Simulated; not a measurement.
# The cost of calculations on PoBr2

The system is a crystal of composition PoBr2. A run at the r²SCAN level (3 atoms, 8×8×6 k mesh) took 21 s, on 2 threads of an Arm Neoverse V1.

Cell: 3 atoms, space group P-3m1, edges of 4.852, 4.852 and 7.671 Å, angles of 90°, 90° and 120°, 52.13 Å³ per atom. Single points with forces, stress and populations, run with an electronic-structure code. Settings: plane waves to 600 eV with PAW; an 8×8×6 k mesh; no spin polarisation. Hardware for each run: 2 threads of an Arm Neoverse V1.
- LDA: 9.8 s; no gap, pressure −1.8 GPa, largest force 0.336 eV/Å
- PBEsol: 9.5 s; no gap, pressure −1.1 GPa, largest force 0.225 eV/Å
- r²SCAN (also fields on a grid): 21 s; no gap, pressure −0.3 GPa, largest force 0.159 eV/Å

No ratio to LDA is drawn for r²SCAN, since the runs differ in settings.

The r²SCAN run was launched with `dft run input.yaml --threads 2 --pin off --max-ram 3072MiB --backend cpu --events-out ev --progress --plain --runs-dir out`.

Times are wall-clock times, each measured once on a shared host, where other jobs can slow it. The program was a development build of December 2026, and later builds may differ in speed. Results belong to these settings; their convergence is not shown here.
